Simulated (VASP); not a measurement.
# MgCuGe: results and run times by method

The system is a crystal of composition MgCuGe. A run at the r²SCAN level (6 atoms, 6×6×4 k mesh) finished in 8.8 min in VASP, with 1 MPI rank on a virtual AMD Turin.

Cell: 6 atoms, space group P4/nmm, edges of 4.005, 4.005 and 6.395 Å, angles of 90°, 17.10 Å³ per atom. Single points with forces and stress, run with VASP 6.6.1. Settings: plane waves to 520 eV with PAW (Cu, Ge_d, Mg); a 6×6×4 k mesh; no spin polarisation. Hardware for each run: 1 MPI rank on a virtual AMD Turin.

| Method | Gap (eV) | Pressure (GPa) | Largest force (eV/Å) | Wall time |
| --- | --- | --- | --- | --- |
| PBEsol | none | −2.5 | 0.214 | 2.7 min |
| RPBE | none | 3.0 | 0.048 | 2.5 min |
| r²SCAN | none | −1.8 | 0.152 | 8.8 min |

No ratio to PBEsol is drawn for r²SCAN, because of possibly different loads on the hosts. The time of r²SCAN includes a first step with PBE, which took 1.9 min. A busy host probably lengthened the runs of PBEsol, RPBE and r²SCAN.

Each step of the r²SCAN run was launched with `mpirun -np 1 vasp_std > vasp.out`.

Each time is the wall time of a single run on a shared host, where other jobs can slow it. Results belong to these settings; their convergence is not shown here.
